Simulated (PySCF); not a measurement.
# C12H12Er at 3 levels of theory: results, times and hardware

C12H12Er has 25 atoms, and is taken here with a charge of +3 and with spin multiplicity 1. A run at the CAM-B3LYP level (261 basis functions) finished in 66 s in PySCF, on 8 threads of an Arm Neoverse V1, building on an earlier run.

Neighbour distances: Er–C 2.74 to 2.76 Å, C–C 1.42 to 1.43 Å, C–H 1.10 to 1.11 Å. Single points with forces, run with PySCF 2.14.0. Settings: Er lcecp-1-SVP with ECP57, C def2-SVP, H def2-SVP (261 functions); density fitting; 11 f electrons in the core, outside the multiplicity; started from an earlier run. Each one ran with 8 threads of an Arm Neoverse V1.
- M06-L: 65 s; energy −501.29871 hartree, HOMO–LUMO gap 3.78 eV
- r²SCAN: 60 s; energy −501.09373 hartree, HOMO–LUMO gap 3.76 eV
- CAM-B3LYP: 66 s; energy −501.03371 hartree, HOMO–LUMO gap 7.41 eV

No ratio to M06-L is drawn for CAM-B3LYP, because of a start from an earlier run.

The CAM-B3LYP run was launched with `OMP_NUM_THREADS=8 python run.py`.

Each time is the wall time of a single run on a shared host, where other jobs can slow it. The results hold for the settings shown, and need not be converged.
